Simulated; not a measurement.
# Al32P31Cl at 2 levels of theory: results, times and hardware

The system is a supercell of composition Al32P31Cl with a charge of +1 per cell. A run at the HSE06 level (64 atoms, 1×1×1 shifted k mesh) finished in 19 s, on one NVIDIA GB200 GPU and 8 threads of an Arm Neoverse V2. Every run below took under a minute.

Cell: 64 atoms, edges of 10.940 Å, angles of 90°, 20.46 Å³ per atom. Single point with forces, populations and analysis of states, computed with an electronic-structure code. Settings: plane waves to 420 eV with PAW; a 1×1×1 shifted k mesh; spin-polarised; symmetry off. HSE06 took 19 s on one NVIDIA GB200 GPU and 8 threads of an Arm Neoverse V2. Result: largest force 0.085 eV/Å.

At one k point in this cell, the results of HSE06 may be off.

Starting cell: 64 atoms, edges of 10.940 Å, angles of 90°, 20.46 Å³ per atom. Its atoms' positions may differ from those above. Relaxation of the atoms, run with an electronic-structure code. Further output: populations. Settings: plane waves to 420 eV with PAW; a 1×1×1 shifted k mesh; spin-polarised; symmetry off. PBEsol took 4.3 s on one NVIDIA GB200 GPU and 8 threads of an Arm Neoverse V2. Result: gap 0.14 eV, net moment 1.00 μB.

The HSE06 run was launched with `dft run in.yaml --threads 8 --pin off --max-ram 118750MiB --runs-dir r --events-out ev --progress --plain --backend cuda --devices 0, --max-vram 170GiB`.

Each time is the wall time of a single run on a shared host, where other jobs can slow it. Other jobs may have used the GPU too. The times of the program are those of a development build of December 2026. With spin, its times can include a search for a lower state. Gaps lie between the cell's highest filled and lowest empty level on the k mesh. Results belong to these settings; their convergence is not shown here.
